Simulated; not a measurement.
# Timings for Al2H3Cl: PBE, CCSD(T) and more

Al2H3Cl has 6 atoms, and is taken here as neutral and with spin multiplicity 1. A run at the CCSD(T)/def2-TZVPP level (168 basis functions) needed 16 s, on 2 threads of an Intel Xeon Platinum 8259CL (Cascade Lake). Every run below took under a minute.

Neighbour distances: Al–Cl 2.27 to 2.65 Å, Al–Al 2.65 Å, Al–H 1.60 Å, H–H 0.77 Å. No bond of normal length joins Al2HCl and H2, which come within 2.31 Å. Single points, run with an electronic-structure code. Settings: def2-TZVPP (168 functions). Each one ran with 2 threads of an Intel Xeon Platinum 8259CL (Cascade Lake).
- PBE-D4: 2.0 s; energy −946.42174 hartree
- r²SCAN-D4: 3.6 s; energy −946.78802 hartree
- B3LYP-D4: 3.0 s; energy −946.95290 hartree
- PBE0-D4: 2.9 s; energy −946.50020 hartree, HOMO–LUMO gap 3.64 eV
- ωB97M-V: 8.5 s; energy −946.81526 hartree
- CCSD(T) (15 frozen orbitals): 16 s; energy −945.50970 hartree, correlation energy −0.42316 hartree

On like hardware and at like settings, r²SCAN-D4 took about 1.8 times as long as PBE-D4, ωB97M-V about 4.3 times and CCSD(T) about 8.2 times.

The CCSD(T) run was launched with `dft run in.yaml --threads 2 --pin off --events-out ev --progress --plain --max-ram 4352MiB`.

Times are wall-clock times, each measured once on a shared host, where other jobs can slow it. The program was a development build of December 2026, and later builds may differ in speed. Unless noted, its times include a search for a lower state from other starts. Results belong to these settings; their convergence is not shown here.
